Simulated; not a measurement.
# How long does PBE-QIDH take for CeF6?

CeF6 has 7 atoms, and is taken here with a charge of −2 and with spin multiplicity 1. A run at the PBE-QIDH/def2-TZVP level (279 basis functions) needed 9.5 s, on 4 threads of an Intel Xeon Platinum 8375C (Ice Lake), building on an earlier run. Every run below took under ten seconds.

Neighbour distances: Ce–F 2.16 Å. Single points, computed with an electronic-structure code. Settings: def2-TZVP (279 functions); no search from other starts; core potential. Each run used 4 threads of an Intel Xeon Platinum 8375C (Ice Lake).
- PBE-D4 (started from an earlier run): 2.9 s; energy −1074.23590 hartree, HOMO–LUMO gap 3.36 eV
- PBE0-D4: 4.9 s; energy −1074.18003 hartree, HOMO–LUMO gap 6.59 eV
- PBE-QIDH (10 frozen orbitals; started from an earlier run): 9.5 s; energy −1073.98904 hartree

No ratio to PBE-D4 is drawn for PBE0-D4 or PBE-QIDH, because of different settings or a start from an earlier run. The highest filled level lies above zero in at least one run, where the extra charge is then held only by the finite basis.

The PBE-QIDH run was launched with `dft run in.yaml --threads 4 --pin off --events-out ev --progress --plain --max-ram 8704MiB`.

Times are wall-clock times, each measured once on a host shared with other jobs, which makes it rough. The program was a development build of December 2026, and later builds may differ in speed. Results belong to these settings; their convergence is not shown here.
